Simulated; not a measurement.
How long does CCSD(T) take for C2H5BO?

C2H5BO (SMILES BOC=C) has 9 atoms, and is taken here as neutral and with spin multiplicity 1. A run at the CCSD(T)/def2-SVP level (81 basis functions) took 15 s, on 1 thread of an Arm Neoverse V1. Every run below took under a minute.

Neighbour distances include: C–O 1.37 Å, B–O 1.35 Å, C–C 1.32 Å, C–H 1.08 to 1.09 Å. Single points, computed with an electronic-structure code. Settings: def2-SVP (81 functions). Each one ran with 1 thread of an Arm Neoverse V1.

Method    Energy (hartree)  Correlation energy (hartree)  HOMO–LUMO gap (eV)  Wall time  Notes
SVWN5     −177.58716        –                             4.60                3.3 s
revPBE    −179.10024        –                             4.69                4.8 s
r²SCAN    −179.04498        –                             5.21                8.7 s
HF        −178.06251        –                             13.00               2.4 s
B3LYP     −179.16574        –                             6.35                6.9 s
HSE06     −178.93004        –                             6.03                5.7 s
ωB97M-V   −179.07089        –                             11.14               52 s
PBE-QIDH  −178.86560        –                             –                   7.5 s      4 frozen orbitals
MP2       −178.59461        −0.53210                      –                   2.2 s      4 frozen orbitals
RPA@PBE   −178.90374        −0.87484                      –                   8.4 s      4 frozen orbitals
CCSD(T)   −178.65311        −0.59061                      –                   15 s       4 frozen orbitals

At the same numerical settings on the same kind of machine, r²SCAN took about 2.6 times as long as SVWN5, B3LYP about 2.1 times and MP2 about 0.68 times. A ratio under one can come from fewer iterations or a quieter host. No ratio to SVWN5 is drawn for the other higher levels, because of different settings or possibly different loads on the hosts. MP2 gives 90 % of the correlation energy of CCSD(T).

The CCSD(T) run was launched with:
    dft run job.yaml --threads 1 --pin off --max-ram 2610MiB --events-out events.jsonl --progress --plain --runs-dir runs

Each time is the wall time of a single run on a shared host, where other jobs can slow it. The times of the program are those of a development build of December 2026. Unless noted, its times include a search for a lower state from other starts. The results hold for the settings shown, and need not be converged.
